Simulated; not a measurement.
# What r²SCAN and CCSD(T) cost for AlGeSiNH

AlGeSiNH (SMILES [N]1=[Si]=[Ge][AlH]1) has 5 atoms, and is taken here as neutral and with spin multiplicity 2. A run at the CCSD(T)/def2-SVP level (87 basis functions) took 39 s, on 1 thread of an AMD EPYC 7R43 (Zen 3). Every run below took under five minutes.

Neighbour distances include: Ge–Si 2.70 Å, Al–Ge 2.46 Å, Si–N 1.63 Å, Al–N 1.83 Å. Single points, run with an electronic-structure code. Settings: unrestricted. Each run used 1 thread of an AMD EPYC 7R43 (Zen 3).
- MP2 (def2-TZVPP, 177 functions; 20 frozen orbitals): 60 s; energy −2661.86114 hartree, correlation energy −0.59739 hartree
- CCSD(T) (def2-SVP, 87 functions; 20 frozen orbitals): 39 s; energy −2661.29399 hartree, correlation energy −0.54962 hartree

No ratio is drawn from the two times, since the runs differ in settings.

Another geometry was used too. Neighbour distances include: Ge–Si 2.51 Å, Al–Ge 2.40 Å, Si–N 1.64 Å, Al–N 1.81 Å. Single point, run with an electronic-structure code. Settings: def2-SVP (87 functions); unrestricted; no search from other starts. r²SCAN-D4 took 8.7 s on 1 thread of an AMD EPYC 7R43 (Zen 3). Result: energy −2663.69242 hartree.

The CCSD(T)/def2-SVP run was launched with `dft run input.yaml --threads 1 --pin off --max-ram 2610MiB --events-out events.jsonl --progress --plain --runs-dir runs`.

Each time is the wall time of a single run on a shared host, where other jobs can slow it. The times of the program are those of a development build of December 2026. Unless noted, its times include a search for a lower state from other starts. Results belong to these settings; their convergence is not shown here.
